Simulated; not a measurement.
# LiSiH2S: results and run times by method

LiSiH2S has 5 atoms, and is taken here with a charge of +1 and with spin multiplicity 1. A run at the CCSD(T)/def2-TZVPP level (131 basis functions) finished in 3.3 s, on 2 threads of an Arm Neoverse V1. Every run below took under ten seconds.

Neighbour distances: Si–S 2.07 Å, Li–Si 2.59 Å, S–H 1.35 Å, Si–H 1.49 Å. Single points, run with an electronic-structure code. Settings: def2-TZVPP (131 functions). Each one ran with 2 threads of an Arm Neoverse V1.
- PBE-D4: 1.2 s; energy −695.86845 hartree
- r²SCAN-D4: 2.6 s; energy −696.15006 hartree
- B3LYP-D4: 1.9 s; energy −696.26154 hartree
- PBE0-D4: 1.4 s; energy −695.93113 hartree, HOMO–LUMO gap 4.93 eV
- ωB97M-V: 5.5 s; energy −696.15716 hartree
- CCSD(T) (10 frozen orbitals): 3.3 s; energy −695.27442 hartree, correlation energy −0.36627 hartree

With matching settings and hardware, r²SCAN-D4 took about 2.2 times as long as PBE-D4, ωB97M-V about 4.6 times and CCSD(T) about 2.8 times.

The CCSD(T) run was launched with `dft run in.yaml --threads 2 --pin off --events-out ev --progress --plain --max-ram 4352MiB`.

Times are wall-clock times, each measured once on a host shared with other jobs, which makes it rough. The times of the program are those of a development build of December 2026. Unless noted, its times include a search for a lower state from other starts. The results hold for the settings shown, and need not be converged.
